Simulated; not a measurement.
# Timings for BeZn15Sn16P32: PBEsol and HSE06

The system is a supercell of composition BeZn15Sn16P32. A run at the HSE06 level (64 atoms, 1×1×1 shifted k mesh) took 27 s, on one NVIDIA GB200 GPU and 8 threads of an Arm Neoverse V2. Every run below took under a minute.

Cell: 64 atoms, edges of 11.244, 11.244 and 11.281 Å, angles of 90°, 22.28 Å³ per atom. Single point with forces, populations and analysis of states, computed with an electronic-structure code. Settings: plane waves to 420 eV with PAW; a 1×1×1 shifted k mesh; no spin polarisation; symmetry off. HSE06 took 27 s on one NVIDIA GB200 GPU and 8 threads of an Arm Neoverse V2. Result: gap 2.28 eV, largest force 0.375 eV/Å.

Starting cell: 64 atoms, edges of 11.244, 11.244 and 11.281 Å, angles of 90°, 22.28 Å³ per atom. Its atoms' positions may differ from those above. Relaxation of the atoms, run with an electronic-structure code. Further output: populations. Settings: plane waves to 420 eV with PAW; a 1×1×1 shifted k mesh; no spin polarisation; symmetry off. PBEsol took 6.7 s on one NVIDIA GB200 GPU and 8 threads of an Arm Neoverse V2. Result: gap 1.37 eV.

The HSE06 run was launched with `dft run in.yaml --threads 8 --pin off --max-ram 118750MiB --runs-dir r --events-out ev --progress --plain --backend cuda --devices 0, --max-vram 170GiB`.

Times are wall-clock times, each measured once on a host shared with other jobs, which makes it rough. Other jobs may have used the GPU too. The program was a development build of December 2026, and later builds may differ in speed. Gaps lie between the cell's highest filled and lowest empty level on the k mesh. Results belong to these settings; their convergence is not shown here.
